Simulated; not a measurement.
# What LDA and CCSD(T) cost for GaSi2H7

GaSi2H7 (SMILES [SiH3][SiH2][GaH2]) has 10 atoms, and is taken here as neutral and with spin multiplicity 1. A run at the CCSD(T)/def2-TZVPP level (230 basis functions) finished in 2.3 min, on 2 threads of an Arm Neoverse V2.

Neighbour distances: Ga–Si 2.41 Å, Si–Si 2.34 Å, Ga–H 1.57 Å, Si–H 1.49 Å. Single points, computed with an electronic-structure code. Each run used 2 threads of an Arm Neoverse V2.

| Method | Basis | Energy (hartree) | Correlation energy (hartree) | HOMO–LUMO gap (eV) | Dipole (D) | Wall time | Notes |
| --- | --- | --- | --- | --- | --- | --- | --- |
| LDA | def2-TZVPP (230 functions) | −2502.61727 | – | 3.32 | – | 1.6 s |  |
| BLYP-D4 | def2-TZVPP (230 functions) | −2508.10248 | – | 3.40 | – | 2.9 s |  |
| B97M-V | def2-TZVPP (230 functions) | −2507.52814 | – | 3.81 | – | 14 s |  |
| r²SCAN-D4 | def2-TZVPP (230 functions) | −2507.97247 | – | 3.92 | 0.20 | 7.5 s | also forces |
| HSE06-D4 | def2-TZVPP (230 functions) | −2507.52697 | – | 4.51 | – | 6.0 s |  |
| PBE0-D4 | def2-TZVPP (230 functions) | −2507.54224 | – | 5.26 | – | 4.9 s |  |
| ωB97X-V | def2-TZVPP (230 functions) | −2507.77134 | – | 9.34 | – | 14 s |  |
| B2PLYP | def2-TZVPP (230 functions) | −2507.41961 | – | – | – | 8.5 s | 19 frozen orbitals |
| MP2 | aug-cc-pVTZ (320 functions) | −2505.66556 | −0.43482 | – | – | 14 s | 19 frozen orbitals; density fitting; also forces |
| RPA@PBE | def2-TZVPP (230 functions) | −2506.03388 | −0.91220 | – | – | 7.0 s | 19 frozen orbitals |
| CCSD(T) | def2-TZVPP (230 functions) | −2505.74834 | −0.56203 | – | – | 2.3 min | 19 frozen orbitals |

With matching settings and hardware, B2PLYP/def2-TZVPP took about 5.2 times as long as LDA/def2-TZVPP, RPA@PBE/def2-TZVPP about 4.2 times and CCSD(T)/def2-TZVPP about 84 times. No ratio to LDA/def2-TZVPP is drawn for r²SCAN-D4/def2-TZVPP or MP2/aug-cc-pVTZ, since the runs differ in settings.

The CCSD(T)/def2-TZVPP run was launched with `dft run in.yaml --threads 2 --pin off --events-out ev --progress --plain --max-ram 4352MiB`.

Times are wall-clock times, each measured once on a host shared with other jobs, which makes it rough. The program was a development build of December 2026, and later builds may differ in speed. Unless noted, its times include a search for a lower state from other starts. Results belong to these settings; their convergence is not shown here.
